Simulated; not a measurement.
# BeSi70N96 at 2 levels of theory: results, times and hardware

The system is a supercell of composition BeSi70N96 with a charge of −4 per cell. A run at the r²SCAN level (167 atoms, 1×1×1 k mesh) took 47 s, on 8 threads of an Arm Neoverse V2. Every run below took under five minutes.

Cell: 167 atoms, edges of 13.273, 13.273 and 11.705 Å, angles of 90°, 90° and 120°, 10.69 Å³ per atom. Single points with forces, computed with an electronic-structure code. Settings: no spin polarisation. Hardware for each run: 8 threads of an Arm Neoverse V2.

| Method | Basis | k mesh | Gap (eV) | Largest force (eV/Å) | Wall time |
| --- | --- | --- | --- | --- | --- |
| PBE | PAW (an earlier set), 420 eV | 1×1×1 shifted | 0.05 | 0.156 | 66 s |
| r²SCAN | PAW (an earlier set), 500 eV | 1×1×1 | 0.08 | 0.387 | 47 s |

No cost ratio is given, since the runs differ in settings.

The r²SCAN run was launched with `dft run input.yaml --threads 8 --pin off --max-ram 19783MiB --backend cpu --events-out ev --progress --plain --runs-dir out`.

Times are wall-clock times, each measured once on a host shared with other jobs, which makes it rough. The times of the program are those of a development build of December 2026. Gaps lie between the cell's highest filled and lowest empty level on the k mesh. Results belong to these settings; their convergence is not shown here.
